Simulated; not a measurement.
# What PBE and CCSD(T) cost for C5H8BFO3

C5H8BFO3 has 18 atoms, and is taken here with a charge of +1 and with spin multiplicity 2. A run at the CCSD(T)/def2-TZVPP level (422 basis functions) finished in 4.8 min, on one NVIDIA H100 GPU and 4 threads of an AMD EPYC 7R13 (Zen 3).

Neighbour distances include: C–O 1.28 Å, B–F 1.37 Å, B–O 1.39 to 1.54 Å, C–C 1.39 to 1.49 Å. Single points, run with an electronic-structure code. Settings: unrestricted. Each one ran with one NVIDIA H100 GPU and 4 threads of an AMD EPYC 7R13 (Zen 3).

| Method | Basis | Energy (hartree) | Correlation energy (hartree) | Wall time | Notes |
| --- | --- | --- | --- | --- | --- |
| PBE-D4 | def2-TZVPP (422 functions) | −545.16538 | – | 6.5 s |  |
| r²SCAN-D4 | def2-TZVPP (422 functions) | −545.50488 | – | 8.5 s |  |
| B3LYP-D4 | def2-TZVPP (422 functions) | −545.80071 | – | 10 s |  |
| PBE0-D4 | def2-TZVPP (422 functions) | −545.17911 | – | 9.0 s |  |
| ωB97M-V | def2-TZVPP (422 functions) | −545.58912 | – | 9.5 s |  |
| B2PLYP | def2-TZVPP (422 functions) | −545.37224 | – | 6.5 s | 10 frozen orbitals |
| MP2 | def2-QZVPP (810 functions) | −544.77391 | −1.94172 | 17 s | 10 frozen orbitals |
| CCSD(T) | def2-TZVPP (422 functions) | −544.73904 | −1.93089 | 4.8 min | 10 frozen orbitals |

No ratio to PBE-D4/def2-TZVPP is drawn for the higher levels, because of different settings or searches for a lower state.

The CCSD(T)/def2-TZVPP run was launched with `dft run in.yaml --threads 4 --pin off --events-out ev --progress --plain --max-ram 63488MiB --backend cuda --devices 0, --max-vram 37GiB`.

Times are wall-clock times, each measured once on a host shared with other jobs, which makes it rough. Other jobs may have used the GPU too. The program was a development build of December 2026, and later builds may differ in speed. Unless noted, its times include a search for a lower state from other starts. Results belong to these settings; their convergence is not shown here.
